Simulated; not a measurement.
# How long does CCSD(T) take for C3H12BPSi?

C3H12BPSi (SMILES CCB(C)P[SiH3]) has 18 atoms, and is taken here as neutral and with spin multiplicity 1. A run at the CCSD(T)/def2-SVP level (152 basis functions) finished in 28 s, on 4 threads of an Arm Neoverse V1. Every run below took under a minute.

Neighbour distances include: Si–P 2.25 Å, B–P 1.91 Å, C–C 1.53 Å, B–C 1.57 to 1.58 Å. Single points, computed with an electronic-structure code. Hardware for each run: 4 threads of an Arm Neoverse V1.
- PBE0 (def2-SVPD, 224 functions; also forces): 6.6 s; energy −776.52290 hartree, HOMO–LUMO gap 6.02 eV, dipole 1.12 D
- MP2 (def2-TZVPP, 376 functions; 14 frozen orbitals): 11 s; energy −775.95203 hartree, correlation energy −0.91760 hartree
- CCSD(T) (def2-SVP, 152 functions; 14 frozen orbitals): 28 s; energy −775.52373 hartree, correlation energy −0.86264 hartree

No ratio to PBE0/def2-SVPD is drawn for MP2/def2-TZVPP or CCSD(T)/def2-SVP, since the runs differ in settings.

Another geometry was used too. Neighbour distances include: Si–P 2.22 Å, B–P 1.87 Å, C–C 1.54 Å, B–C 1.58 to 1.59 Å. Single point, run with an electronic-structure code. Settings: def2-SVP (152 functions); no search from other starts. r²SCAN-D4 took 2.4 s on 4 threads of an Arm Neoverse V1. Result: energy −776.79776 hartree.

The CCSD(T)/def2-SVP run was launched with `dft run input.yaml --threads 4 --pin off --max-ram 7830MiB --events-out events.jsonl --progress --plain --runs-dir runs`.

Times are wall-clock times, each measured once on a host shared with other jobs, which makes it rough. The program was a development build of December 2026, and later builds may differ in speed. Unless noted, its times include a search for a lower state from other starts. The results hold for the settings shown, and need not be converged.
